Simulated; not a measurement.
Timings for MgGa47N48: r²SCAN and HSE06

The system is a supercell of composition MgGa47N48 with a charge of +1 per cell. A run at the HSE06 level (96 atoms, 1×1×1 shifted k mesh) finished in 83 s, on one NVIDIA H100 GPU and 4 threads of an AMD EPYC 7R13 (Zen 3). Every run below took under five minutes.

Cell: 96 atoms, edges of 9.548, 11.025 and 10.371 Å, angles of 90°, 11.37 Å³ per atom. Single points with forces, populations and analysis of states, run with an electronic-structure code. Settings: a 1×1×1 shifted k mesh; no spin polarisation; symmetry off. Hardware for each run: one NVIDIA H100 GPU and 4 threads of an AMD EPYC 7R13 (Zen 3).

Method  Basis        Gap (eV)  Largest force (eV/Å)  Wall time
r²SCAN  PAW, 500 eV  0.09      0.031                 11 s
HSE06   PAW, 420 eV  0.31      0.040                 83 s

No cost ratio is given, since the runs differ in settings. At one k point in this cell, the results of HSE06 may be off.

The HSE06 run was launched with:
    dft run in.yaml --threads 4 --pin off --max-ram 42750MiB --runs-dir r --events-out ev --progress --plain --backend cuda --devices 0, --max-vram 37GiB

Times are wall-clock times, each measured once on a shared host, where other jobs can slow it. Other jobs may have used the GPU too. The times of the program are those of a development build of December 2026. Gaps lie between the cell's highest filled and lowest empty level on the k mesh. Results belong to these settings; their convergence is not shown here.
